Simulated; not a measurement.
# How long does r²SCAN take for ZrH2Se2Cl2?

ZrH2Se2Cl2 has 7 atoms, and is taken here as neutral and with spin multiplicity 3, which need not be its ground state. A run at the r²SCAN-D4/def2-SVP level (141 basis functions) took 17 s, on 2 threads of an Arm Neoverse V1. Every run below took under a minute.

Neighbour distances: Zr–Se 2.66 to 2.70 Å, Zr–Cl 2.29 to 2.30 Å, Zr–H 1.76 Å, Se–H 1.46 Å. Single points, computed with an electronic-structure code. Settings: unrestricted. Hardware for each run: 2 threads of an Arm Neoverse V1.
- r²SCAN-D4 (def2-SVP, 141 functions; no search from other starts; core potential): 17 s; energy −5770.97059 hartree
- HF (STO-3G, 83 functions): 18 s; energy −9160.92921 hartree

No ratio is drawn from the two times, since the runs differ in settings.

The r²SCAN-D4/def2-SVP run was launched with `dft run input.yaml --threads 2 --pin off --max-ram 6090MiB --events-out events.jsonl --progress --plain --runs-dir runs`.

Times are wall-clock times, each measured once on a shared host, where other jobs can slow it. The times of the program are those of a development build of December 2026. Unless noted, its times include a search for a lower state from other starts. Results belong to these settings; their convergence is not shown here.
